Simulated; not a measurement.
# Timings for C2H5BOZn: ωB97X and MP2

C2H5BOZn has 10 atoms, and is taken here with a charge of −1 and with spin multiplicity 2. A run at the MP2/aug-pcseg-2 level (380 basis functions) took 95 s, on 4 threads of an Arm Neoverse V2.

Neighbour distances include: Zn–O 1.96 Å, Zn–C 2.04 Å, Zn–B 2.28 Å, B–O 1.33 Å. Single point with forces, run with an electronic-structure code. Settings: aug-pcseg-2 (380 functions); restricted open-shell. MP2 (9 frozen orbitals) took 95 s on 4 threads of an Arm Neoverse V2. Result: energy −1957.49620 hartree, correlation energy −1.41122 hartree.

Another geometry was used too. Neighbour distances include: Zn–O 1.88 Å, Zn–C 1.96 Å, Zn–B 2.19 Å, B–O 1.27 Å. The geometry need not be a minimum. Single point with forces, computed with an electronic-structure code. Settings: def2-mTZVP (129 functions); unrestricted; density fitting. ωB97X took 7.0 s on 4 threads of an Arm Neoverse V2. Result: energy −1958.74529 hartree.

The MP2/aug-pcseg-2 run was launched with `dft run in.yaml --threads 4 --pin off --events-out ev --progress --plain --max-ram 10444MiB`.

Each time is the wall time of a single run on a shared host, where other jobs can slow it. The program was a development build of December 2026, and later builds may differ in speed. Unless noted, its times include a search for a lower state from other starts. Results belong to these settings; their convergence is not shown here.
